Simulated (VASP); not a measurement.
# How long does r²SCAN take for NaTiO2?

The system is a crystal of composition NaTiO2. A run at the r²SCAN level (8 atoms, 6×5×4 k mesh) took 1.9 h in VASP, with 1 MPI rank on an AMD EPYC (Zen 5).

Cell: 4 atoms, space group C2/m, edges of 2.918, 3.085 and 5.584 Å, angles of 103.7°, 74.9° and 118.2°, 10.59 Å³ per atom. Single point with forces, stress and fields on a grid, computed with VASP 6.6.1. Settings: plane waves to 600 eV with PAW (Na_pv, O, Ti_sv); a 7×7×7 k mesh; no spin polarisation. LDA took 3.3 min with 1 MPI rank on an Intel Xeon Platinum 8259CL (Cascade Lake). Result: no gap, pressure −4.5 GPa, largest force 0.814 eV/Å.

The forces show that the atoms are well away from equilibrium.

Another cell: 8 atoms, space group C2/m, edges of 3.160, 5.776 and 6.861 Å, angles of 47°, 77.9° and 69.7°, 10.73 Å³ per atom. Single point with forces, stress and populations, computed with VASP 6.6.1. Settings: plane waves to 660 eV with PAW (Na_pv, O, Ti_sv); a 6×5×4 k mesh; spin-polarised. r²SCAN took 1.9 h with 1 MPI rank on an AMD EPYC (Zen 5). Result: gap 0.06 eV, pressure 7.0 GPa, largest force 0.833 eV/Å.

The forces show that the atoms are well away from equilibrium. The time of r²SCAN includes a first step with PBE, which took 13 min.

Each step of the r²SCAN run was launched with `mpirun -np 1 vasp_std > vasp.out`.

Times are wall-clock times, each measured once on a shared host, where other jobs can slow it. Gaps are read on the k mesh, which can miss the band edges. Results belong to these settings; their convergence is not shown here.
